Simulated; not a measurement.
# CH5BrGe: results and run times by method

CH5BrGe (SMILES [GeH3][CH2]Br) has 8 atoms, and is taken here as neutral and with spin multiplicity 3, which need not be its ground state. A run at the B3LYP/cc-pVTZ-DK level (186 basis functions) finished in 6.0 s, on 4 threads of an Arm Neoverse V2. Every run below took under a minute.

Neighbour distances: C–Br 1.94 Å, Ge–C 1.96 Å, Ge–H 1.53 to 1.54 Å, C–H 1.09 Å. Single point, computed with an electronic-structure code. Settings: cc-pVTZ-DK (186 functions); unrestricted. B3LYP took 6.0 s on 4 threads of an Arm Neoverse V2. Result: energy −4746.13169 hartree.

Another geometry was used too. Neighbour distances: C–Br 1.89 Å, Ge–C 1.95 Å, Ge–H 1.56 to 1.57 Å, C–H 1.09 to 1.12 Å. The geometry need not be a minimum. Single point with forces, computed with an electronic-structure code. Settings: aug-cc-pVTZ (279 functions); restricted open-shell. B3LYP5 took 31 s on 4 threads of an Arm Neoverse V2. Result: energy −4691.93355 hartree, dipole 0.94 D.

The B3LYP/cc-pVTZ-DK run was launched with `dft run in.yaml --threads 4 --pin off --events-out ev --progress --plain --max-ram 10444MiB`.

Times are wall-clock times, each measured once on a host shared with other jobs, which makes it rough. The program was a development build of December 2026, and later builds may differ in speed. Unless noted, its times include a search for a lower state from other starts. The results hold for the settings shown, and need not be converged.
